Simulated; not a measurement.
# Timings for C10H7O: PBE, B3LYP and more

C10H7O (SMILES [O]c1ccc2ccccc2c1) has 18 atoms, and is taken here as neutral and with spin multiplicity 2. A run at the B3LYP-D4/def2-TZVPPD level (529 basis functions) needed 89 s, on 8 threads of an Intel Xeon at 2.5 GHz (Skylake/Cascade Lake). Every run below took under five minutes.

Neighbour distances: C–O 1.24 Å, C–C 1.35 to 1.46 Å, C–H 1.08 to 1.09 Å. Single points, computed with an electronic-structure code. Settings: def2-TZVPPD (529 functions); unrestricted. Hardware for each run: 8 threads of an Intel Xeon at 2.5 GHz (Skylake/Cascade Lake).

| Method | Energy (hartree) | Wall time |
| --- | --- | --- |
| LDA | −456.58348 | 45 s |
| PBE-D4 | −460.09707 | 46 s |
| r²SCAN-D4 | −460.39852 | 72 s |
| B3LYP-D4 | −460.68777 | 89 s |
| PBE0-D4 | −460.12420 | 77 s |
| ωB97M-V | −460.47684 | 2.4 min |

No ratio to PBE-D4 is drawn for the higher levels, because of searches for a lower state.

The B3LYP-D4 run was launched with `dft run input.yaml --threads 8 --pin off --max-ram 22528MiB --backend cpu --events-out ev --progress --plain --runs-dir out`.

Times are wall-clock times, each measured once on a shared host, where other jobs can slow it. The times of the program are those of a development build of December 2026. Unless noted, its times include a search for a lower state from other starts. Results belong to these settings; their convergence is not shown here.
